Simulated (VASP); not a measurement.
PdCd at 3 levels of theory: results, times and hardware

The system is a crystal of composition PdCd. A relaxation of cell and atoms at the r²SCAN level (2 atoms, 14×14×12 k mesh) needed 14 min in VASP, with 1 MPI rank on an Intel Xeon.

Starting cell: 2 atoms, space group P4/mmm, edges of 3.028, 3.028 and 3.631 Å, angles of 90°, 16.64 Å³ per atom. Relaxations of cell and atoms, computed with VASP 6.6.1. Settings: no spin polarisation. Each one ran with 1 MPI rank on an Intel Xeon.

Method  Basis                 k mesh    Relaxed volume (Å³/atom)  Gap (eV)  Wall time
LDA     PAW (Cd, Pd), 500 eV  14×14×12  16.07                     none      4.8 min
PBEsol  PAW (Cd, Pd), 500 eV  14×14×12  16.58                     none      5.5 min
r²SCAN  PAW (Cd, Pd), 600 eV  14×14×12  17.04                     none      14 min
r²SCAN  PAW (Cd, Pd), 550 eV  16×16×14  17.05                     none      33 min

No ratio to LDA is drawn for r²SCAN (14×14×12 mesh) or r²SCAN (16×16×14 mesh), since the runs differ in settings. The time of r²SCAN (14×14×12 mesh) includes a first step with PBE, which took 38 s. The time of r²SCAN (16×16×14 mesh) includes a first relaxation with PBE, which took 5.7 min.

Each step of the r²SCAN (14×14×12 mesh) run was launched with:
    mpirun -np 1 vasp_std > vasp.out

Times are wall-clock times, each measured once on a host shared with other jobs, which makes it rough. The results hold for the settings shown, and need not be converged.
